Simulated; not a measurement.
# Timings for MnSbSe2I: PBEsol and r²SCAN

The system is a crystal of composition MnSbSe2I. A run at the r²SCAN level (10 atoms, 6×6×2 k mesh) took 37 s, on 4 threads of an Intel Xeon Platinum 8488C (Sapphire Rapids).

Cell: 10 atoms, space group C2/m, edges of 6.959, 6.959 and 10.105 Å, angles of 91.2°, 91.2° and 33.7°, 27.15 Å³ per atom. Single point with forces and stress, run with an electronic-structure code. Settings: plane waves to 500 eV with PAW (an earlier set); a 6×6×2 k mesh; no spin polarisation. r²SCAN took 37 s on 4 threads of an Intel Xeon Platinum 8488C (Sapphire Rapids). Result: no gap, pressure −5.1 GPa, largest force 1.297 eV/Å.

The forces show that the atoms are well away from equilibrium.

Another cell: 10 atoms, space group C2/m, edges of 4.036, 6.959 and 10.105 Å, angles of 91.2°, 90° and 106.9°, 27.15 Å³ per atom. Single point with forces, stress, Bader charges, populations and fields on a grid, run with an electronic-structure code. Settings: plane waves to 420 eV with PAW; an 8×8×4 k mesh; spin-polarised. PBEsol took 11 min on 2 threads of an Arm Neoverse N1. Result: gap 0.56 eV, pressure −1.6 GPa, largest force 0.343 eV/Å.

The r²SCAN run was launched with `dft run input.yaml --threads 4 --pin off --max-ram 10240MiB --backend cpu --events-out ev --progress --plain --runs-dir out`.

Each time is the wall time of a single run on a host shared with other jobs, which makes it rough. The times of the program are those of a development build of December 2026. With spin, its times can include a search for a lower state. Gaps are read on the k mesh, which can miss the band edges. Results belong to these settings; their convergence is not shown here.
